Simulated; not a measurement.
# The cost of calculations on SiH4Se4

SiH4Se4 has 9 atoms, and is taken here with a charge of +1 and with spin multiplicity 2. A run at the CCSD(T)/def2-TZVPP level (290 basis functions) took 96 s, on one NVIDIA H100 GPU and 2 threads of an AMD EPYC 7R13 (Zen 3). Every run below took under five minutes.

Neighbour distances: Si–Se 2.27 to 2.28 Å, Se–H 1.47 Å. Single points, run with an electronic-structure code. Settings: unrestricted. Each run used one NVIDIA H100 GPU and 2 threads of an AMD EPYC 7R13 (Zen 3).

| Method | Basis | Energy (hartree) | Correlation energy (hartree) | Wall time | Notes |
| --- | --- | --- | --- | --- | --- |
| PBE-D4 | def2-TZVPP (290 functions) | −9896.36646 | – | 9.6 s |  |
| r²SCAN-D4 | def2-TZVPP (290 functions) | −9897.87115 | – | 15 s |  |
| B3LYP-D4 | def2-TZVPP (290 functions) | −9898.11017 | – | 8.1 s |  |
| PBE0-D4 | def2-TZVPP (290 functions) | −9896.68574 | – | 7.0 s |  |
| ωB97M-V | def2-TZVPP (290 functions) | −9897.34816 | – | 18 s |  |
| B2PLYP | def2-TZVPP (290 functions) | −9896.27928 | – | 14 s | 41 frozen orbitals |
| MP2 | def2-QZVPP (546 functions) | −9893.06211 | −2.40451 | 28 s | 41 frozen orbitals |
| CCSD(T) | def2-TZVPP (290 functions) | −9891.72702 | −1.26741 | 96 s | 41 frozen orbitals |

No ratio to PBE-D4/def2-TZVPP is drawn for the higher levels, because of different settings or searches for a lower state.

The CCSD(T)/def2-TZVPP run was launched with `dft run in.yaml --threads 2 --pin off --events-out ev --progress --plain --max-ram 22528MiB --backend cuda --devices 0, --max-vram 18GiB`.

Each time is the wall time of a single run on a shared host, where other jobs can slow it. Other jobs may have used the GPU too. The times of the program are those of a development build of December 2026. Unless noted, its times include a search for a lower state from other starts. Results belong to these settings; their convergence is not shown here.
